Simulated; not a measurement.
Timings for K8ZrNb7O24: PBEsol and HSE06

The system is a supercell of composition K8ZrNb7O24. A run at the HSE06 level (40 atoms, 1×1×1 shifted k mesh) needed 5.9 min, on 7 threads of an Arm Neoverse V2. Every run below took under ten minutes.

Starting cell: 40 atoms, edges of 7.973 Å, angles of 90°, 12.67 Å³ per atom. Relaxation of the atoms, computed with an electronic-structure code. Further output: populations. Settings: plane waves to 420 eV with PAW; a 1×1×1 shifted k mesh; spin-polarised; symmetry off. PBEsol took 96 s on 7 threads of an Arm Neoverse V2. Result: gap 0.07 eV, net moment 1.00 μB.

Cell: 40 atoms, edges of 7.973 Å, angles of 90°, 12.67 Å³ per atom. Its atoms' positions may differ from those above. Single point with forces, populations and analysis of states, run with an electronic-structure code. Settings: plane waves to 420 eV with PAW; a 1×1×1 shifted k mesh; spin-polarised; symmetry off. HSE06 took 5.9 min on 7 threads of an Arm Neoverse V2. Result: gap 0.45 eV, largest force 0.339 eV/Å, net moment 1.00 μB.

At one k point in this cell, the results of HSE06 may be off.

The HSE06 run was launched with:
    dft run in.yaml --threads 7 --pin off --max-ram 13300MiB --runs-dir r --events-out ev --progress --plain

Each time is the wall time of a single run on a host shared with other jobs, which makes it rough. The times of the program are those of a development build of December 2026. With spin, its times can include a search for a lower state. Gaps lie between the cell's highest filled and lowest empty level on the k mesh. The 1×1×1 mesh is coarse, and a denser one would cost more. Some runs may not have reached the lowest state. The results hold for the settings shown, and need not be converged.
